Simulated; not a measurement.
# Ga36N37: results and run times by method

The system is a supercell of composition Ga36N37 with a charge of −1 per cell. A run at the HSE06 level (73 atoms, 1×1×1 shifted k mesh) needed 22 s, on one NVIDIA H100 GPU and 4 threads of an AMD EPYC 7R13 (Zen 3).

Cell: 73 atoms, edges of 9.656, 9.656 and 10.487 Å, angles of 90°, 90° and 120°, 11.60 Å³ per atom. Single points with forces, computed with an electronic-structure code. Settings: a 1×1×1 shifted k mesh; no spin polarisation. Each run used one NVIDIA H100 GPU and 4 threads of an AMD EPYC 7R13 (Zen 3).

| Method | Basis | Gap (eV) | Largest force (eV/Å) | Wall time |
| --- | --- | --- | --- | --- |
| r²SCAN | PAW (an earlier set), 500 eV | 1.85 | 0.276 | 3.4 s |
| HSE06 | PAW (an earlier set), 420 eV | 2.75 | 0.238 | 22 s |

No cost ratio is given, since the runs differ in settings.

Times are wall-clock times, each measured once on a host shared with other jobs, which makes it rough. Other jobs may have used the GPU too. The times of the program are those of a development build of December 2026. Gaps lie between the cell's highest filled and lowest empty level on the k mesh. The 1×1×1 mesh is coarse, and a denser one would cost more. Results belong to these settings; their convergence is not shown here.
